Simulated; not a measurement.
SnSiNF at 3 levels of theory: results, times and hardware

SnSiNF has 4 atoms, and is taken here as neutral and with spin multiplicity 1. A run at the CCSD(T)/def2-TZVPP level (154 basis functions) finished in 88 s, on 1 thread of an Arm Neoverse V1. Every run below took under five minutes.

Neighbour distances: Sn–N 1.89 Å, Si–F 1.65 Å, Si–N 1.71 Å. Single points, computed with an electronic-structure code. Settings: core potential. Each run used 1 thread of an Arm Neoverse V1.

Method   Basis                       Energy (hartree)  Correlation energy (hartree)  HOMO–LUMO gap (eV)  Dipole (D)  Wall time  Notes
PBE0     def2-TZVPD (176 functions)  −658.24201        –                             3.44                5.57        8.7 s      also forces
CCSD(T)  def2-TZVPP (154 functions)  −657.17947        −0.88766                      –                   –           88 s       11 frozen orbitals

No ratio is drawn from the two times, since the runs differ in settings.

Another geometry was used too. Neighbour distances: Sn–N 1.84 Å, Si–F 1.65 Å, Si–N 1.70 Å. Single point, computed with an electronic-structure code. Settings: def2-SVP (72 functions); no search from other starts; core potential. r²SCAN-D4 took 1.9 s on 1 thread of an Arm Neoverse V1. Result: energy −658.18831 hartree.

The CCSD(T)/def2-TZVPP run was launched with:
    dft run input.yaml --threads 1 --pin off --max-ram 2610MiB --events-out events.jsonl --progress --plain --runs-dir runs

Each time is the wall time of a single run on a host shared with other jobs, which makes it rough. The times of the program are those of a development build of December 2026. Unless noted, its times include a search for a lower state from other starts. The results hold for the settings shown, and need not be converged.
